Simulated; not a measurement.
# What HF and r²SCAN cost for CMgO2S

CMgO2S has 5 atoms, and is taken here as neutral and with spin multiplicity 1. A run at the r²SCAN-D4/def2-SVP level (78 basis functions) took 1.9 s, on 2 threads of an Arm Neoverse V1. Every run below took under ten seconds.

Neighbour distances include: Mg–S 2.90 Å, S–O 1.56 Å, C–S 1.71 Å, Mg–O 1.91 to 1.93 Å. Single points, run with an electronic-structure code. Each run used 2 threads of an Arm Neoverse V1.

| Method | Basis | Energy (hartree) | Wall time | Notes |
| --- | --- | --- | --- | --- |
| r²SCAN-D4 | def2-SVP (78 functions) | −786.29356 | 1.9 s | no search from other starts |
| HF | STO-3G (33 functions) | −775.27515 | 0.16 s |  |

No cost ratio is given, since the runs differ in settings.

The r²SCAN-D4/def2-SVP run was launched with `dft run input.yaml --threads 2 --pin off --max-ram 4350MiB --events-out events.jsonl --progress --plain --runs-dir runs`.

Times are wall-clock times, each measured once on a host shared with other jobs, which makes it rough. The times of the program are those of a development build of December 2026. Unless noted, its times include a search for a lower state from other starts. Results belong to these settings; their convergence is not shown here.
